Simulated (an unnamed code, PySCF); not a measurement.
# The cost of calculations on C2H7GeNSi

C2H7GeNSi (SMILES N[SiH2]C#[C][GeH3]) has 12 atoms, and is taken here as neutral and with spin multiplicity 1.

Neighbour distances include: Ge–C 1.89 Å, Si–N 1.72 Å, Si–C 1.86 Å, C–C 1.21 Å. Single points, run with the unnamed code. Hardware for each run: 2 threads of an Intel Xeon at 2.7 GHz.

| Method | Basis | Energy (hartree) | Wall time | Notes |
| --- | --- | --- | --- | --- |
| r²SCAN-D4 | def2-SVP (127 functions) | −2501.06495 | 3.6 s | no search from other starts |
| HF | STO-3G (49 functions) | −2469.96684 | 0.92 s |  |

No cost ratio is given, since the runs differ in settings.

Neighbour distances include: Ge–C 1.89 Å, Si–N 1.72 Å, Si–C 1.86 Å, C–C 1.21 Å. TDDFT calculation with polarisability and fields on a grid, computed with PySCF 2.14.0 (with in-house routines). Settings: def2-SVPD (178 functions); density fitting; PBE0 (6 singlets and 2 triplets). Result: lowest singlet excitation 5.65 eV, HOMO–LUMO gap 7.09 eV.

The r²SCAN-D4/def2-SVP run was launched with `dft run input.yaml --threads 2 --pin off --max-ram 4350MiB --events-out events.jsonl --progress --plain --runs-dir runs`.

Times are wall-clock times, each measured once on a host shared with other jobs, which makes it rough. The times of the unnamed code are those of a development build of December 2026. Unless noted, its times include a search for a lower state from other starts. The results hold for the settings shown, and need not be converged.
